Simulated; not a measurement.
# How long does r²SCAN take for Be2CdSe3?

The system is a crystal of composition Be2CdSe3. A run at the r²SCAN level (6 atoms, 8×8×8 k mesh) finished in 2.0 min, on 1 thread of an Arm Neoverse V1.

Cell: 6 atoms, space group Imm2, edges of 6.726 Å, angles of 146.9°, 60.5° and 130.9°, 20.72 Å³ per atom. Single points with forces and stress, run with an electronic-structure code. Settings: an 8×8×8 k mesh; no spin polarisation. Hardware for each run: 1 thread of an Arm Neoverse V1.
- PBE (plane waves to 420 eV with PAW; also bands on a path, DOS, Bader charges, populations and fields on a grid): 6.5 min; gap 2.00 eV, pressure 0.0 GPa, largest force 0.005 eV/Å
- r²SCAN (plane waves to 500 eV with PAW): 2.0 min; gap 2.52 eV, pressure −1.1 GPa, largest force 0.111 eV/Å

No ratio is drawn from the two times, since the runs differ in settings.

The r²SCAN run was launched with `dft run input.yaml --threads 1 --pin off --max-ram 2560MiB --backend cpu --events-out ev --progress --plain --runs-dir out`.

Each time is the wall time of a single run on a shared host, where other jobs can slow it. The program was a development build of December 2026, and later builds may differ in speed. Gaps are read on the k mesh, which can miss the band edges. The results hold for the settings shown, and need not be converged.
